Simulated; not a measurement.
# The cost of calculations on Si2H4O2F2

Si2H4O2F2 (SMILES O[SiH](O)[SiH](F)F) has 10 atoms, and is taken here as neutral and with spin multiplicity 1. A run at the CCSD(T)/def2-TZVPP level (264 basis functions) took 31 s, on one NVIDIA H100 GPU and 2 threads of an AMD EPYC 7R13 (Zen 3). Every run below took under five minutes.

Neighbour distances include: Si–Si 2.35 Å, Si–F 1.59 to 1.60 Å, Si–O 1.64 to 1.65 Å, Si–H 1.48 to 1.49 Å. Single points, run with an electronic-structure code.

| Method | Basis | Energy (hartree) | Correlation energy (hartree) | HOMO–LUMO gap (eV) | Dipole (D) | Wall time | Hardware | Notes |
| --- | --- | --- | --- | --- | --- | --- | --- | --- |
| PBE-D4 | def2-TZVPP (264 functions) | −931.29253 | – | 5.35 | 2.98 | 3.4 s | 2 threads, AMD EPYC 7R13 (Zen 3) | also forces |
| r²SCAN-D4 | def2-TZVPP (264 functions) | −931.73511 | – | 5.96 | 3.04 | 7.0 s | 2 threads, AMD EPYC 7R13 (Zen 3) | also forces |
| B3LYP-D4 | def2-TZVPP (264 functions) | −931.99435 | – | 7.13 | 3.06 | 7.5 s | 2 threads, AMD EPYC 7R13 (Zen 3) | also forces |
| PBE0-D4 | def2-TZVPP (264 functions) | −931.34808 | – | 7.52 | – | 4.9 s | 2 threads, AMD EPYC 7R13 (Zen 3) |  |
| ωB97M-V | def2-TZVPP (264 functions) | −931.80764 | – | 11.32 | 3.08 | 16 s | 2 threads, AMD EPYC 7R13 (Zen 3) | also forces |
| B2PLYP | def2-TZVPP (264 functions) | −931.50404 | – | – | – | 8.5 s | 2 threads, AMD EPYC 7R13 (Zen 3) | 14 frozen orbitals |
| MP2 | def2-QZVPP (488 functions) | −930.57975 | −1.31801 | – | – | 31 s | 1 × NVIDIA H100 + 2 threads, AMD EPYC 7R13 (Zen 3) | 14 frozen orbitals |
| CCSD(T) | def2-TZVPP (264 functions) | −930.49976 | −1.27415 | – | – | 31 s | 1 × NVIDIA H100 + 2 threads, AMD EPYC 7R13 (Zen 3) | 14 frozen orbitals |

At the same numerical settings on the same kind of machine, r²SCAN-D4/def2-TZVPP took about 2.1 times as long as PBE-D4/def2-TZVPP, and ωB97M-V/def2-TZVPP about 4.5 times. No ratio to PBE-D4/def2-TZVPP is drawn for some of the others, since the runs differ in hardware or settings.

Neighbour distances at the start include: Si–Si 2.27 Å, Si–F 1.60 to 1.61 Å, Si–O 1.62 to 1.63 Å, Si–H 1.45 to 1.47 Å. Geometry optimisation, run with an electronic-structure code. Settings: def2-TZVP (222 functions). PBE0-D4 took 1.9 min on one NVIDIA H100 GPU and 2 threads of an AMD EPYC 7R13 (Zen 3). Result: energy −931.34437 hartree, dipole 3.12 D.

The CCSD(T)/def2-TZVPP run was launched with `dft run in.yaml --threads 2 --pin off --events-out ev --progress --plain --max-ram 32768MiB --backend cuda --devices 0, --max-vram 18GiB`.

Each time is the wall time of a single run on a shared host, where other jobs can slow it. Other jobs may have used the GPU too. The program was a development build of December 2026, and later builds may differ in speed. Unless noted, its times include a search for a lower state from other starts. The results hold for the settings shown, and need not be converged.
